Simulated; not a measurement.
# Sn2O4 at 9 levels of theory: results, times and hardware

Sn2O4 has 6 atoms, and is taken here as neutral and with spin multiplicity 1. A run at the CCSD(T)/def2-SVP level (108 basis functions) finished in 13 s, on 4 threads of an Arm Neoverse V2, building on an earlier run.

Neighbour distances: Sn–Sn 3.28 Å, Sn–O 1.98 to 2.41 Å, O–O 1.39 to 1.51 Å. Single points, computed with an electronic-structure code. Settings: no search from other starts; core potential; started from an earlier run. Each run used 4 threads of an Arm Neoverse V2.

| Method | Basis | Energy (hartree) | Correlation energy (hartree) | HOMO–LUMO gap (eV) | Dipole (D) | Wall time | Notes |
| --- | --- | --- | --- | --- | --- | --- | --- |
| PBE-D4 | def2-TZVP (224 functions) | −729.30815 | – | 2.55 | 2.09 | 2.5 s | also forces |
| r²SCAN-D4 | def2-TZVP (224 functions) | −729.60731 | – | 2.92 | – | 3.9 s |  |
| BHLYP-D4 | def2-TZVP (224 functions) | −729.27567 | – | 6.72 | – | 3.6 s |  |
| CAM-B3LYP-D4 | def2-TZVP (224 functions) | −729.45599 | – | 7.00 | – | 3.6 s |  |
| PBE0-D4 | def2-TZVP (224 functions) | −729.27241 | – | 4.71 | – | 3.7 s |  |
| B2PLYP | def2-TZVP (224 functions) | −728.98306 | – | – | – | 6.0 s | 12 frozen orbitals |
| MP2 | def2-TZVP (224 functions) | −727.74834 | −1.57461 | – | – | 4.6 s | 12 frozen orbitals |
| RPA@PBE | def2-TZVP (224 functions) | −728.31781 | −2.26984 | – | – | 6.5 s | 12 frozen orbitals |
| CCSD(T) | def2-SVP (108 functions) | −726.76309 | −0.99140 | – | – | 13 s | 12 frozen orbitals |

No ratio to PBE-D4/def2-TZVP is drawn for the higher levels, since the runs differ in settings.

The CCSD(T)/def2-SVP run was launched with `dft run in.yaml --threads 4 --pin off --events-out ev --progress --plain --max-ram 8704MiB`.

Each time is the wall time of a single run on a shared host, where other jobs can slow it. The program was a development build of December 2026, and later builds may differ in speed. Results belong to these settings; their convergence is not shown here.
